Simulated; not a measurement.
# Ti3Ta: results and run times by method

The system is a crystal of composition Ti3Ta. A relaxation of cell and atoms at the r²SCAN level (4 atoms, 14×14×14 k mesh) took 14 min, on 1 thread of an Arm Neoverse V1.

Starting cell: 4 atoms, space group I4/mmm, edges of 5.227 Å, angles of 135.1°, 135.1° and 65.4°, 17.55 Å³ per atom. Relaxations of cell and atoms, computed with an electronic-structure code. Settings: no spin polarisation.

| Method | Basis | k mesh | Relaxed volume (Å³/atom) | Gap (eV) | Wall time | Hardware | Notes |
| --- | --- | --- | --- | --- | --- | --- | --- |
| PBE | PAW, 420 eV | 16×16×16 | 17.63 | none | 9.5 min | 1 thread, AMD EPYC 7571 |  |
| r²SCAN | PAW, 500 eV | 14×14×14 | 17.54 | none | 14 min | 1 thread, Arm Neoverse V1 | also fields on a grid |

No cost ratio is given, since the runs differ in hardware and settings.

The r²SCAN run was launched with `dft run input.yaml --threads 1 --pin off --max-ram 2560MiB --backend cpu --events-out ev --progress --plain --runs-dir out`.

Times are wall-clock times, each measured once on a shared host, where other jobs can slow it. The program was a development build of December 2026, and later builds may differ in speed. The results hold for the settings shown, and need not be converged.
